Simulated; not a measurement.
# Sr3O2 at 6 levels of theory: results, times and hardware

Sr3O2 has 5 atoms, and is taken here as neutral and with spin multiplicity 1. A run at the CCSD(T)/def2-TZVPP level (182 basis functions) needed 40 s, on 4 threads of an AMD EPYC 9R45 (Zen 5), building on an earlier run. Every run below took under a minute.

Neighbour distances: Sr–Sr 3.27 Å, Sr–O 2.31 Å. Single points, computed with an electronic-structure code. Settings: no search from other starts; core potential; started from an earlier run. Each one ran with 4 threads of an AMD EPYC 9R45 (Zen 5).

| Method | Basis | Energy (hartree) | Correlation energy (hartree) | HOMO–LUMO gap (eV) | Wall time | Notes |
| --- | --- | --- | --- | --- | --- | --- |
| PBE-D4 | def2-TZVP (161 functions) | −242.67223 | – | 1.04 | 1.0 s | also forces |
| r²SCAN-D4 | def2-TZVP (161 functions) | −242.77853 | – | 1.05 | 1.6 s |  |
| B3LYP-D4 | def2-TZVP (161 functions) | −242.84869 | – | 1.55 | 1.1 s |  |
| PBE0-D4 | def2-TZVP (161 functions) | −242.62006 | – | 1.69 | 0.95 s |  |
| ωB97X-V | def2-TZVP (161 functions) | −242.67931 | – | 3.64 | 3.2 s |  |
| CCSD(T) | def2-TZVPP (182 functions) | −242.18869 | −1.23908 | – | 40 s | 2 frozen orbitals |

No ratio to PBE-D4/def2-TZVP is drawn for the higher levels, since the runs differ in settings.

The CCSD(T)/def2-TZVPP run was launched with `dft run in.yaml --threads 4 --pin off --events-out ev --progress --plain --max-ram 4787MiB`.

Each time is the wall time of a single run on a shared host, where other jobs can slow it. The program was a development build of December 2026, and later builds may differ in speed. The results hold for the settings shown, and need not be converged.
